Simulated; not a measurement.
What PBE and CCSD(T) cost for CH3LiSe

CH3LiSe has 6 atoms, and is taken here as neutral and with spin multiplicity 1. A run at the CCSD(T)/def2-TZVPP level (140 basis functions) took 7.0 s, on 2 threads of an Intel Xeon 6975P-C (Granite Rapids). Every run below took under ten seconds.

Neighbour distances: C–Se 1.98 Å, Li–Se 2.22 Å, Li–C 2.50 Å, C–H 1.09 to 1.11 Å. Single points, computed with an electronic-structure code. Settings: def2-TZVPP (140 functions). Each one ran with 2 threads of an Intel Xeon 6975P-C (Granite Rapids).

Method     Energy (hartree)  Correlation energy (hartree)  HOMO–LUMO gap (eV)  Wall time  Notes
PBE-D4     −2448.58853       –                             –                   0.80 s
r²SCAN-D4  −2448.98707       –                             –                   1.4 s
B3LYP-D4   −2449.08226       –                             –                   0.95 s
PBE0-D4    −2448.67774       –                             3.79                0.95 s
ωB97M-V    −2448.85927       –                             –                   3.1 s
CCSD(T)    −2447.48810       −0.53644                      –                   7.0 s      10 frozen orbitals

At the same numerical settings on the same kind of machine, ωB97M-V took about 2.2 times as long as r²SCAN-D4, and CCSD(T) about 5.0 times. No ratio to r²SCAN-D4 is drawn for B3LYP-D4 or PBE0-D4, because of a very short run.

The CCSD(T) run was launched with:
    dft run in.yaml --threads 2 --pin off --events-out ev --progress --plain --max-ram 4352MiB

Times are wall-clock times, each measured once on a host shared with other jobs, which makes it rough. The times of the program are those of a development build of December 2026. Unless noted, its times include a search for a lower state from other starts. Results belong to these settings; their convergence is not shown here.
